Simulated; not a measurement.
# The cost of calculations on CH2BF3O2S

CH2BF3O2S (SMILES OB(O)SC(F)(F)F) has 10 atoms, and is taken here as neutral and with spin multiplicity 1. A run at the CCSD(T)/def2-TZVPP level (287 basis functions) took 13 s, on one NVIDIA H100 GPU and 2 threads of an AMD EPYC 7R13 (Zen 3). Every run below took under a minute.

Neighbour distances include: C–S 1.80 Å, B–S 1.85 Å, C–F 1.33 to 1.35 Å, B–O 1.35 Å. Single points, run with an electronic-structure code. Each run used one NVIDIA H100 GPU and 2 threads of an AMD EPYC 7R13 (Zen 3).

| Method | Basis | Energy (hartree) | Correlation energy (hartree) | HOMO–LUMO gap (eV) | Dipole (D) | Wall time | Notes |
| --- | --- | --- | --- | --- | --- | --- | --- |
| PBE-D4 | def2-TZVPP (287 functions) | −912.03352 | – | 5.96 | 1.68 | 7.0 s | also forces |
| r²SCAN-D4 | def2-TZVPP (287 functions) | −912.46440 | – | 6.51 | 1.74 | 8.5 s | also forces |
| B3LYP-D4 | def2-TZVPP (287 functions) | −912.74347 | – | 7.80 | 1.69 | 7.0 s | also forces |
| PBE0-D4 | def2-TZVPP (287 functions) | −912.06448 | – | 8.34 | – | 7.5 s |  |
| ωB97X-V | def2-TZVPP (287 functions) | −912.48731 | – | 13.01 | – | 7.5 s |  |
| B2PLYP | def2-TZVPP (287 functions) | −912.28070 | – | – | – | 4.7 s | 12 frozen orbitals |
| MP2 | def2-QZVPP (529 functions) | −911.49234 | −1.78516 | – | – | 11 s | 12 frozen orbitals |
| CCSD(T) | def2-TZVPP (287 functions) | −911.39460 | −1.72105 | – | – | 13 s | 12 frozen orbitals |

No ratio to PBE-D4/def2-TZVPP is drawn for the higher levels, because of different settings or a GPU on a shared host.

The CCSD(T)/def2-TZVPP run was launched with `dft run in.yaml --threads 2 --pin off --events-out ev --progress --plain --max-ram 32768MiB --backend cuda --devices 0, --max-vram 18GiB`.

Each time is the wall time of a single run on a shared host, where other jobs can slow it. Other jobs may have used the GPU too. The times of the program are those of a development build of December 2026. Unless noted, its times include a search for a lower state from other starts. Results belong to these settings; their convergence is not shown here.
